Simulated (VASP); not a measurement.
# What PBE and r²SCAN cost for Rb2CaAlF6

The system is a crystal of composition Rb2CaAlF6. A run at the r²SCAN level (10 atoms, 7×7×7 k mesh) took 9.7 min in VASP, with 1 MPI rank on an Intel Xeon. Every run below took under ten minutes.

Cell: 10 atoms, space group Fm-3m, edges of 6.281 Å, angles of 60°, 17.52 Å³ per atom. Single point with forces, stress and fields on a grid, computed with VASP 6.6.1. Settings: plane waves to 520 eV with PAW (Al, Ca_sv, F, Rb_sv); a 4×4×4 k mesh; no spin polarisation. PBE took 86 s with 1 MPI rank on an AMD EPYC 7R43 (Zen 3). Result: no gap, pressure −2.1 GPa, largest force 0.071 eV/Å.

A busy host probably lengthened the run of PBE.

Another cell: 10 atoms, space group Fm-3m, edges of 5.634 Å, angles of 60°, 12.65 Å³ per atom. Single point with forces, stress and fields on a grid, computed with VASP 6.6.1. Settings: plane waves to 660 eV with PAW (Al, Ca_sv, F, Rb_sv); a 7×7×7 k mesh; no spin polarisation. r²SCAN took 9.7 min with 1 MPI rank on an Intel Xeon. Result: no gap, pressure 20.3 GPa, largest force 0.024 eV/Å.

The time of r²SCAN includes a first step with PBE, which took 2.3 min.

Each step of the r²SCAN run was launched with `mpirun -np 1 vasp_std > vasp.out`.

Each time is the wall time of a single run on a shared host, where other jobs can slow it. The results hold for the settings shown, and need not be converged.
